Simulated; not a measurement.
# SiH2O2: results and run times by method

SiH2O2 has 5 atoms, and is taken here as neutral and with spin multiplicity 1. A run at the CCSD(T)/cc-pVDZ level (56 basis functions) finished in 20 s, on 1 thread of an AMD EPYC 7R13 (Zen 3). Every run below took under a minute.

Neighbour distances: Si–O 1.65 Å, Si–H 1.49 Å. Single points, run with an electronic-structure code. Settings: cc-pVDZ (56 functions); unrestricted. Each one ran with 1 thread of an AMD EPYC 7R13 (Zen 3).

| Method | Energy (hartree) | Correlation energy (hartree) | Wall time | Notes |
| --- | --- | --- | --- | --- |
| PBE | −440.72701 | – | 18 s |  |
| r²SCAN | −440.94465 | – | 33 s |  |
| HF | −439.79059 | – | 2.8 s |  |
| B3LYP | −441.05984 | – | 12 s |  |
| PBE0 | −440.75741 | – | 6.5 s |  |
| ωB97M-V | −440.97357 | – | 21 s |  |
| B2PLYP | −440.78554 | – | 8.5 s | 7 frozen orbitals |
| RPA@PBE | −440.40515 | −0.68396 | 22 s | 7 frozen orbitals |
| CCSD(T) | −440.21217 | −0.42158 | 20 s | 7 frozen orbitals |

No ratio to PBE is drawn for the higher levels, because of searches for a lower state. ⟨S²⟩ of the unrestricted determinant reaches 1.01, against 0.00 for a pure spin state.

The CCSD(T) run was launched with `dft run in.yaml --threads 1 --pin off --events-out ev --progress --plain --max-ram 4096MiB --backend cpu`.

Each time is the wall time of a single run on a shared host, where other jobs can slow it. The times of the program are those of a development build of December 2026. Unless noted, its times include a search for a lower state from other starts. Results belong to these settings; their convergence is not shown here.
